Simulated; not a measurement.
# Timings for BSiH3OCl2: r²SCAN, CCSD(T) and more

BSiH3OCl2 (SMILES ClBO[SiH2]Cl) has 8 atoms, and is taken here as neutral and with spin multiplicity 1. A run at the CCSD(T)/def2-SVP level (97 basis functions) finished in 8.4 s, on 2 threads of an Intel Xeon Platinum 8259CL (Cascade Lake). Every run below took under a minute.

Neighbour distances include: Si–Cl 2.05 Å, B–Cl 1.77 Å, Si–O 1.68 Å, B–O 1.34 Å. Single points, computed with an electronic-structure code. Each run used 2 threads of an Intel Xeon Platinum 8259CL (Cascade Lake).
- PBE0 (def2-TZVPD, 239 functions; also forces): 13 s; energy −1311.48903 hartree, HOMO–LUMO gap 8.18 eV, dipole 1.43 D
- MP2 (def2-TZVPP, 230 functions; 17 frozen orbitals): 9.3 s; energy −1310.32767 hartree, correlation energy −0.82574 hartree
- CCSD(T) (def2-SVP, 97 functions; 17 frozen orbitals): 8.4 s; energy −1309.64456 hartree, correlation energy −0.68704 hartree

No ratio to PBE0/def2-TZVPD is drawn for MP2/def2-TZVPP or CCSD(T)/def2-SVP, since the runs differ in settings.

Another geometry was used too. Neighbour distances include: Si–Cl 2.00 Å, B–Cl 1.72 Å, Si–O 1.63 Å, B–O 1.31 Å. Single point, run with an electronic-structure code. Settings: def2-SVP (97 functions); no search from other starts. r²SCAN-D4 took 2.0 s on 2 threads of an Intel Xeon Platinum 8259CL (Cascade Lake). Result: energy −1311.34557 hartree, HOMO–LUMO gap 6.79 eV.

The CCSD(T)/def2-SVP run was launched with `dft run input.yaml --threads 2 --pin off --max-ram 5220MiB --events-out events.jsonl --progress --plain --runs-dir runs`.

Times are wall-clock times, each measured once on a shared host, where other jobs can slow it. The program was a development build of December 2026, and later builds may differ in speed. Unless noted, its times include a search for a lower state from other starts. Results belong to these settings; their convergence is not shown here.
